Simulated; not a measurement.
# CH7ClOSi2 at 3 levels of theory: results, times and hardware

CH7ClOSi2 (SMILES C[SiH2]O[SiH2]Cl) has 12 atoms, and is taken here as neutral and with spin multiplicity 3, which need not be its ground state. A run at the r²SCAN0-D3(BJ)-ATM/6-31G* level (96 basis functions) took 12 s, on 4 threads of an Arm Neoverse N1. Every run below took under five minutes.

Neighbour distances include: Si–Cl 2.06 Å, Si–O 1.62 to 1.65 Å, Si–C 1.86 Å, Si–H 1.48 to 1.49 Å. Single points with forces, run with an electronic-structure code. Each one ran with 4 threads of an Arm Neoverse N1.

| Method | Basis | Energy (hartree) | Dipole (D) | Wall time | Notes |
| --- | --- | --- | --- | --- | --- |
| revPBE | pcseg-2 (260 functions) | −1156.48850 | 1.31 | 93 s | restricted open-shell |
| r²SCAN0-D3(BJ)-ATM | 6-31G* (96 functions) | −1156.36350 | 2.10 | 12 s | restricted open-shell; no search from other starts |
| r²SCAN50 | STO-3G (44 functions) | −1143.23049 | 3.47 | 15 s | unrestricted |

No ratio to revPBE/pcseg-2 is drawn for r²SCAN0-D3(BJ)-ATM/6-31G* or r²SCAN50/STO-3G, since the runs differ in settings.

The r²SCAN0-D3(BJ)-ATM/6-31G* run was launched with `dft run in.yaml --threads 4 --pin off --events-out ev --progress --plain --max-ram 10444MiB`.

Times are wall-clock times, each measured once on a shared host, where other jobs can slow it. The times of the program are those of a development build of December 2026. Unless noted, its times include a search for a lower state from other starts. The results hold for the settings shown, and need not be converged.
